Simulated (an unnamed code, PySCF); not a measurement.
# How long does CCSD(T) take for C2HCl2F3?

C2HCl2F3 (SMILES FC(F)(F)C(Cl)Cl) has 8 atoms, and is taken here as neutral and with spin multiplicity 1. A run at the CCSD(T)/def2-TZVPP level (253 basis functions) needed 4.9 min in the unnamed code, on 4 threads of an Arm Neoverse V1.

Neighbour distances: C–Cl 1.76 Å, C–F 1.32 to 1.33 Å, C–C 1.53 Å, C–H 1.09 Å. Single points, computed with the unnamed code. Hardware for each run: 4 threads of an Arm Neoverse V1.

| Method | Basis | Energy (hartree) | Correlation energy (hartree) | HOMO–LUMO gap (eV) | Dipole (D) | Wall time | Notes |
| --- | --- | --- | --- | --- | --- | --- | --- |
| LDA | def2-TZVPP (253 functions) | −1291.39547 | – | 6.21 | – | 1.9 s |  |
| revPBE-D4 | def2-TZVPP (253 functions) | −1296.66921 | – | 6.32 | – | 2.2 s |  |
| B97M-V | def2-TZVPP (253 functions) | −1296.59489 | – | 7.06 | – | 10 s |  |
| r²SCAN-D4 | def2-TZVPP (253 functions) | −1296.71990 | – | 6.83 | 1.26 | 5.5 s | also forces |
| BHLYP-D4 | def2-TZVPP (253 functions) | −1296.78925 | – | 11.38 | – | 3.8 s |  |
| HSE06-D4 | def2-TZVPP (253 functions) | −1296.24274 | – | 8.07 | – | 3.8 s |  |
| PBE0-D4 | def2-TZVPP (253 functions) | −1296.27416 | – | 8.87 | – | 3.9 s |  |
| PBE-QIDH | def2-TZVPP (253 functions) | −1296.05346 | – | – | – | 6.5 s | 15 frozen orbitals |
| MP2 | def2-QZVPP (455 functions) | −1295.43745 | −1.57534 | – | – | 23 s | 15 frozen orbitals |
| RPA@PBE | def2-TZVPP (253 functions) | −1295.94776 | −2.21517 | – | – | 6.0 s | 15 frozen orbitals |
| CCSD(T) | def2-TZVPP (253 functions) | −1295.35343 | −1.53263 | – | – | 4.9 min | 15 frozen orbitals |

On like hardware and at like settings, PBE-QIDH/def2-TZVPP took about 3.5 times as long as LDA/def2-TZVPP, RPA@PBE/def2-TZVPP about 3.2 times and CCSD(T)/def2-TZVPP about 160 times. No ratio to LDA/def2-TZVPP is drawn for r²SCAN-D4/def2-TZVPP or MP2/def2-QZVPP, since the runs differ in settings.

Neighbour distances: C–Cl 1.76 Å, C–F 1.32 to 1.33 Å, C–C 1.53 Å, C–H 1.09 Å. Single points, run with PySCF 2.14.0.

| Method | Basis | Energy (hartree) | Correlation energy (hartree) | HOMO–LUMO gap (eV) | Dipole (D) | Notes |
| --- | --- | --- | --- | --- | --- | --- |
| r²SCAN | cc-pVDZ (111 functions) | −1296.55119 | – | 6.98 | 1.22 | also forces |
| HF | def2-SVP (111 functions) | −1293.03789 | – | 17.12 | 1.61 | also forces |
| ωB97X | def2-SVP (111 functions) | −1296.08522 | – | 14.15 | 1.35 |  |
| B2PLYP | def2-SVP (111 functions) | −1295.56790 | – | – | – | 15 frozen orbitals |
| CCSD(T) | 6-31G (73 functions) | −1294.06637 | −0.65790 | – | – | 15 frozen orbitals |

The CCSD(T)/def2-TZVPP run was launched with `dft run in.yaml --threads 4 --pin off --events-out ev --progress --plain --max-ram 10444MiB`.

Times are wall-clock times, each measured once on a shared host, where other jobs can slow it. The unnamed code was a development build of December 2026, and later builds may differ in speed. Unless noted, its times include a search for a lower state from other starts. Results belong to these settings; their convergence is not shown here.
